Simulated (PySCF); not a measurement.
C2H6Cl2OZn at 9 levels of theory: results, times and hardware

C2H6Cl2OZn has 12 atoms, and is taken here as neutral and with spin multiplicity 1. A run at the CCSD(T)/def2-SVP level (139 basis functions) finished in 3.9 min in PySCF, on 2 threads of an Intel Xeon Platinum 8375C (Ice Lake). Every run below took under five minutes.

Neighbour distances: Zn–Cl 2.13 Å, Zn–O 2.10 Å, C–O 1.42 Å, C–H 1.09 Å. Single points, computed with PySCF 2.14.0. Settings: density fitting. Hardware for each run: 2 threads of an Intel Xeon Platinum 8375C (Ice Lake).

Method     Basis                       Energy (hartree)  Correlation energy (hartree)  HOMO–LUMO gap (eV)  Dipole (D)  Wall time  Notes
PBE-D4     def2-TZVPP (325 functions)  −2854.21441       –                             5.40                5.24        34 s
SVWN5      def2-TZVPP (325 functions)  −2847.91454       –                             5.27                5.27        26 s
r²SCAN-D4  def2-TZVPP (325 functions)  −2854.89043       –                             6.07                5.43        62 s
B3LYP-D4   def2-TZVPP (325 functions)  −2855.15001       –                             7.14                5.44        32 s
PBE0-D4    def2-TZVPP (325 functions)  −2854.32514       –                             7.75                5.46        26 s
ωB97M-V    def2-TZVPP (325 functions)  −2854.83701       –                             11.77               5.51        2.6 min
PBE-QIDH   def2-TZVPP (325 functions)  −2854.00553       –                             –                   –           30 s       18 frozen orbitals
MP2        def2-TZVPP (325 functions)  −2852.90891       −1.79854                      –                   –           9.6 s      18 frozen orbitals
CCSD(T)    def2-SVP (139 functions)    −2851.54261       −1.16635                      –                   –           3.9 min    18 frozen orbitals

On like hardware and at like settings, ωB97M-V/def2-TZVPP took about 4.6 times as long as PBE-D4/def2-TZVPP, PBE-QIDH/def2-TZVPP about 0.89 times and MP2/def2-TZVPP about 0.29 times. A ratio under one can come from fewer iterations or a quieter host. No ratio to PBE-D4/def2-TZVPP is drawn for CCSD(T)/def2-SVP, since the runs differ in settings.

The CCSD(T)/def2-SVP run was launched with:
    python input.py

Each time is the wall time of a single run on a shared host, where other jobs can slow it. Results belong to these settings; their convergence is not shown here.
